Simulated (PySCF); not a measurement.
Timings for C6H5NO: B97-2 and PBE0

C6H5NO (SMILES C#CC#CCNC=O) has 13 atoms, and is taken here as neutral and with spin multiplicity 1. A run at the PBE0/def2-SVP level (137 basis functions) needed 7.8 s in PySCF, on 1 thread of an Intel Xeon Platinum 8375C (Ice Lake). Every run below took under a minute.

Neighbour distances include: C–O 1.20 Å, C–N 1.35 to 1.45 Å, C–C 1.20 to 1.45 Å, N–H 1.01 Å. NMR calculation with field gradients and fields on a grid, computed with PySCF 2.14.0 (with in-house routines). Settings: pcSseg-1 (161 functions); density fitting; continuum solvent, chloroform. B97-2 took 27 s on 1 thread of an Intel Xeon Platinum 8375C (Ice Lake). Result: mean C shielding 106.3 ppm, mean H shielding 26.87 ppm, HOMO–LUMO gap 6.19 eV.

The geometry is the same as above. Single point, computed with PySCF 2.14.0 (with in-house routines). Settings: def2-SVP (137 functions); density fitting; continuum solvent, chloroform. PBE0 took 7.8 s on 1 thread of an Intel Xeon Platinum 8375C (Ice Lake). Result: energy −360.81854 hartree, HOMO–LUMO gap 6.48 eV, dipole 4.00 D.

Times are wall-clock times, each measured once on a host shared with other jobs, which makes it rough. The results hold for the settings shown, and need not be converged.
